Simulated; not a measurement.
# MgGe2 at 2 levels of theory: results, times and hardware

The system is a crystal of composition MgGe2. A relaxation of cell and atoms at the r²SCAN level (6 atoms, 12×12×6 k mesh) finished in 8.5 min, on 4 threads of an Arm Neoverse V1.

Starting cell: 6 atoms, space group C2/m, edges of 5.823, 5.823 and 6.815 Å, angles of 116.6°, 116.6° and 37°, 20.45 Å³ per atom. Relaxations of cell and atoms, run with an electronic-structure code. Settings: a 12×12×6 k mesh; no spin polarisation.

| Method | Basis | Relaxed volume (Å³/atom) | Gap (eV) | Wall time | Hardware |
| --- | --- | --- | --- | --- | --- |
| PBE | PAW, 420 eV | 21.25 | none | 20 min | 1 thread, Intel Xeon 6975P-C (Granite Rapids) |
| r²SCAN | PAW, 500 eV | 20.54 | none | 8.5 min | 4 threads, Arm Neoverse V1 |

No cost ratio is given, since the runs differ in hardware and settings.

The r²SCAN run was launched with `dft run input.yaml --threads 4 --pin off --max-ram 10240MiB --backend cpu --events-out ev --progress --plain --runs-dir out`.

Each time is the wall time of a single run on a shared host, where other jobs can slow it. The times of the program are those of a development build of December 2026. The results hold for the settings shown, and need not be converged.
